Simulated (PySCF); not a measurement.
# How long does PBE0 take for C6H6F2O2?

C6H6F2O2 (SMILES CC(F)C1=COC(F)=CO1) has 16 atoms, and is taken here as neutral and with spin multiplicity 1. An NMR calculation at the PBE0/pcSseg-1 level (200 basis functions) needed 66 s in PySCF, on 1 thread of an AMD EPYC. Every run below took under five minutes.

Neighbour distances: C–F 1.33 to 1.38 Å, C–O 1.37 to 1.39 Å, C–C 1.32 to 1.52 Å, C–H 1.07 to 1.10 Å. NMR calculation, computed with PySCF 2.14.0 (with in-house routines). Settings: pcSseg-1 (200 functions); density fitting. PBE0 took 66 s on 1 thread of an AMD EPYC. Result: mean C shielding 75.7 ppm, mean H shielding 28.14 ppm, HOMO–LUMO gap 5.49 eV.

Another geometry was used too. Neighbour distances: C–F 1.31 to 1.38 Å, C–O 1.35 to 1.39 Å, C–C 1.33 to 1.51 Å, C–H 1.09 to 1.11 Å. TDDFT calculation with polarisability, run with PySCF 2.14.0 (with in-house routines). Settings: def2-SVPD (260 functions); density fitting; continuum solvent, acetonitrile. ωB97X-D (6 singlets) took 2.3 min on 1 thread of an Intel Xeon at 2.5 GHz. Result: lowest singlet excitation 4.37 eV, HOMO–LUMO gap 9.24 eV.

Times are wall-clock times, each measured once on a host shared with other jobs, which makes it rough. Results belong to these settings; their convergence is not shown here.
